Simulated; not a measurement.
# The cost of calculations on CoH10O5I

CoH10O5I has 17 atoms, and is taken here with a charge of +3 and with spin multiplicity 2. A run at the PBE0-D4/def2-TZVP level (310 basis functions) finished in 9.5 s, on one NVIDIA H100 GPU and 2 threads of an AMD EPYC 7R13 (Zen 3). Every run below took under a minute.

Neighbour distances: Co–I 2.52 Å, Co–O 1.92 to 2.03 Å, O–H 0.97 to 0.98 Å. Single points, computed with an electronic-structure code. Settings: def2-TZVP (310 functions); unrestricted; no search from other starts; core potential. Hardware for each run: one NVIDIA H100 GPU and 2 threads of an AMD EPYC 7R13 (Zen 3).

| Method | Energy (hartree) | Wall time | Notes |
| --- | --- | --- | --- |
| LDA | −2055.97305 | 7.0 s | started from an earlier run |
| PBE-D4 | −2061.03082 | 11 s | started from an earlier run |
| r²SCAN-D4 | −2061.59039 | 14 s | started from an earlier run |
| BHLYP-D4 | −2061.34726 | 14 s | started from an earlier run |
| CAM-B3LYP-D4 | −2061.61531 | 21 s | started from an earlier run |
| PBE0-D4 | −2061.02460 | 9.5 s |  |

No ratio to PBE-D4 is drawn for the higher levels, because of different settings or a start from an earlier run. ⟨S²⟩ of the unrestricted determinant reaches 0.91, against 0.75 for a pure spin state.

The PBE0-D4 run was launched with `dft run in.yaml --threads 2 --pin off --events-out ev --progress --plain --max-ram 32768MiB --backend cuda --devices 0, --max-vram 18GiB`.

Times are wall-clock times, each measured once on a host shared with other jobs, which makes it rough. Other jobs may have used the GPU too. The times of the program are those of a development build of December 2026. The results hold for the settings shown, and need not be converged.
